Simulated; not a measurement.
# TaIF4 at 2 levels of theory: results, times and hardware

The system is a crystal of composition TaIF4. A run at the r²SCAN level (6 atoms, 6×6×6 k mesh) took 20 s, on 1 thread of an Intel Xeon Platinum 8488C (Sapphire Rapids).

Starting cell: 6 atoms, space group I-4m2, edges of 5.846 Å, angles of 118.6°, 118.6° and 92.4°, 24.01 Å³ per atom. Relaxation of cell and atoms, computed with an electronic-structure code. Settings: plane waves to 420 eV with PAW; a 6×6×6 k mesh; no spin polarisation. PBE took 93 s on 1 thread of an Intel Xeon Platinum 8488C (Sapphire Rapids). Result: relaxed volume 24.07 Å³/atom, gap 2.60 eV.

Another cell: 6 atoms, edges of 5.886 Å, angles of 119.9°, 119.9° and 90.2°, 24.07 Å³ per atom. Single point with forces and stress, computed with an electronic-structure code. Settings: plane waves to 500 eV with PAW; a 6×6×6 k mesh; no spin polarisation. r²SCAN took 20 s on 1 thread of an Intel Xeon Platinum 8488C (Sapphire Rapids). Result: gap 2.88 eV, pressure −2.3 GPa, largest force 0.520 eV/Å.

The forces show that the atoms are well away from equilibrium.

The r²SCAN run was launched with `dft run input.yaml --threads 1 --pin off --max-ram 2560MiB --backend cpu --events-out ev --progress --plain --runs-dir out`.

Each time is the wall time of a single run on a host shared with other jobs, which makes it rough. The times of the program are those of a development build of December 2026. Gaps are read on the k mesh, which can miss the band edges. The results hold for the settings shown, and need not be converged.
